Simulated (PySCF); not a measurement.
# How long does PBE0 take for CH2Cl4Si?

CH2Cl4Si (SMILES ClC[Si](Cl)(Cl)Cl) has 8 atoms, and is taken here as neutral and with spin multiplicity 1. An NMR calculation at the PBE0/pcSseg-1 level (147 basis functions) needed 11 s in PySCF, on 1 thread of an Intel Xeon Platinum 8488C (Sapphire Rapids).

Neighbour distances: Si–Cl 2.05 to 2.06 Å, C–Cl 1.78 Å, Si–C 1.87 Å, C–H 1.10 Å. NMR calculation, computed with PySCF 2.14.0 (with in-house routines). Settings: pcSseg-1 (147 functions); density fitting. PBE0 took 11 s on 1 thread of an Intel Xeon Platinum 8488C (Sapphire Rapids). Result: mean C shielding 146.2 ppm, mean H shielding 28.34 ppm, HOMO–LUMO gap 8.37 eV.

Another geometry was used too. Neighbour distances: Si–Cl 2.01 to 2.02 Å, C–Cl 1.79 Å, Si–C 1.92 Å, C–H 1.09 Å. NMR calculation with fields on a grid, run with PySCF 2.14.0 (with in-house routines). Settings: pcSseg-1 (147 functions); density fitting; continuum solvent, benzene. KT2 took 15 s on 1 thread of an Intel Xeon at 2.8 GHz. Result: mean C shielding 140.7 ppm, mean H shielding 28.13 ppm, HOMO–LUMO gap 5.98 eV.

Times are wall-clock times, each measured once on a shared host, where other jobs can slow it. Results belong to these settings; their convergence is not shown here.
